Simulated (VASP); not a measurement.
# Na6In at 2 levels of theory: results, times and hardware

The system is a crystal of composition Na6In. A run at the r²SCAN level (7 atoms, 8×8×8 k mesh) finished in 36 min in VASP, with 1 MPI rank on an Intel Xeon Platinum 8481C (Sapphire Rapids).

Cell: 7 atoms, space group Fm-3m, edges of 7.025 Å, angles of 60°, 35.03 Å³ per atom. Single points, computed with VASP 6.6.1. Settings: an 8×8×8 k mesh; no spin polarisation.
- PBE (plane waves to 520 eV with PAW (In_d, Na_pv)): 6.8 min with 1 MPI rank on an Intel Xeon; no gap, pressure 0.0 GPa
- r²SCAN (plane waves to 550 eV with PAW (In_d, Na_pv)): 36 min with 1 MPI rank on an Intel Xeon Platinum 8481C (Sapphire Rapids); no gap, pressure −0.1 GPa

No cost ratio is given, since the runs differ in hardware and settings. The time of r²SCAN includes a first step with PBE, which took 8.6 min.

Each step of the r²SCAN run was launched with `mpirun -np 1 vasp_std > vasp.out`.

Times are wall-clock times, each measured once on a shared host, where other jobs can slow it. The results hold for the settings shown, and need not be converged.
